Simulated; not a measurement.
# C5H9BrO: results and run times by method

C5H9BrO (SMILES CC1COCC1Br) has 16 atoms, and is taken here as neutral and with spin multiplicity 1. A run at the CCSD(T)/def2-SVP level (161 basis functions) took 4.0 min, on 2 threads of an Arm Neoverse N1. Every run below took under five minutes.

Neighbour distances: C–Br 1.94 Å, C–O 1.41 to 1.42 Å, C–C 1.51 to 1.53 Å, C–H 1.10 to 1.11 Å. Single points, run with an electronic-structure code. Each one ran with 2 threads of an Arm Neoverse N1.
- MP2 (def2-TZVPP, 360 functions; 15 frozen orbitals): 44 s; energy −2843.31465 hartree, correlation energy −1.36353 hartree
- CCSD(T) (def2-SVP, 161 functions; 15 frozen orbitals): 4.0 min; energy −2842.53954 hartree, correlation energy −1.20736 hartree

No ratio is drawn from the two times, since the runs differ in settings.

Another geometry was used too. Neighbour distances: C–Br 1.94 Å, C–O 1.42 Å, C–C 1.52 to 1.53 Å, C–H 1.09 to 1.10 Å. Single point, computed with an electronic-structure code. Settings: def2-SVP (161 functions); no search from other starts. r²SCAN-D4 took 8.4 s on 2 threads of an Arm Neoverse N1. Result: energy −2844.64141 hartree, HOMO–LUMO gap 5.33 eV.

The CCSD(T)/def2-SVP run was launched with `dft run input.yaml --threads 2 --pin off --max-ram 5220MiB --events-out events.jsonl --progress --plain --runs-dir runs`.

Times are wall-clock times, each measured once on a host shared with other jobs, which makes it rough. The times of the program are those of a development build of December 2026. Unless noted, its times include a search for a lower state from other starts. The results hold for the settings shown, and need not be converged.
